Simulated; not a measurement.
# SnNH5O: results and run times by method

SnNH5O has 8 atoms, and is taken here as neutral and with spin multiplicity 1. A run at the r²SCAN-D4/def2-SVP level (79 basis functions) took 2.3 s, on 1 thread of an Arm Neoverse V2.

Neighbour distances: Sn–N 2.10 Å, Sn–H 1.87 Å, O–H 0.96 Å, N–H 1.01 Å. No bond of normal length joins SnNH3 and H2O, which come within 2.57 Å. Single points, computed with an electronic-structure code. Hardware for each run: 1 thread of an Arm Neoverse V2.

| Method | Basis | Energy (hartree) | Wall time | Notes |
| --- | --- | --- | --- | --- |
| r²SCAN-D4 | def2-SVP (79 functions) | −347.18541 | 2.3 s | no search from other starts; core potential |
| HF | STO-3G (42 functions) | −6093.71879 | 0.48 s |  |

No ratio is drawn from the two times, since the runs differ in settings.

The r²SCAN-D4/def2-SVP run was launched with `dft run input.yaml --threads 1 --pin off --max-ram 2610MiB --events-out events.jsonl --progress --plain --runs-dir runs`.

Times are wall-clock times, each measured once on a host shared with other jobs, which makes it rough. The times of the program are those of a development build of December 2026. Unless noted, its times include a search for a lower state from other starts. Results belong to these settings; their convergence is not shown here.
